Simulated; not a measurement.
# C5H5NOSi at 3 levels of theory: results, times and hardware

C5H5NOSi (SMILES N#Cc1cc([SiH3])co1) has 13 atoms, and is taken here as neutral and with spin multiplicity 1. A run at the CCSD(T)/def2-SVP level (141 basis functions) finished in 70 s, on 2 threads of an Intel Xeon at 2.5 GHz (Skylake/Cascade Lake). Every run below took under five minutes.

Neighbour distances include: Si–C 1.87 Å, C–O 1.34 to 1.36 Å, C–N 1.16 Å, C–C 1.37 to 1.43 Å. Single points, run with an electronic-structure code. Each run used 2 threads of an Intel Xeon at 2.5 GHz (Skylake/Cascade Lake).
- MP2 (def2-TZVPP, 329 functions; 12 frozen orbitals): 36 s; energy −611.89866 hartree, correlation energy −1.31308 hartree
- CCSD(T) (def2-SVP, 141 functions; 12 frozen orbitals): 70 s; energy −611.27725 hartree, correlation energy −1.16131 hartree

No cost ratio is given, since the runs differ in settings.

Another geometry was used too. Neighbour distances include: Si–C 1.88 Å, C–O 1.33 to 1.35 Å, C–N 1.15 Å, C–C 1.37 to 1.42 Å. Single point, run with an electronic-structure code. Settings: def2-SVP (141 functions); no search from other starts. r²SCAN-D4 took 5.1 s on 2 threads of an Intel Xeon at 2.5 GHz (Skylake/Cascade Lake). Result: energy −612.42149 hartree, HOMO–LUMO gap 4.34 eV.

The CCSD(T)/def2-SVP run was launched with `dft run input.yaml --threads 2 --pin off --max-ram 5220MiB --events-out events.jsonl --progress --plain --runs-dir runs`.

Times are wall-clock times, each measured once on a host shared with other jobs, which makes it rough. The program was a development build of December 2026, and later builds may differ in speed. Unless noted, its times include a search for a lower state from other starts. Results belong to these settings; their convergence is not shown here.
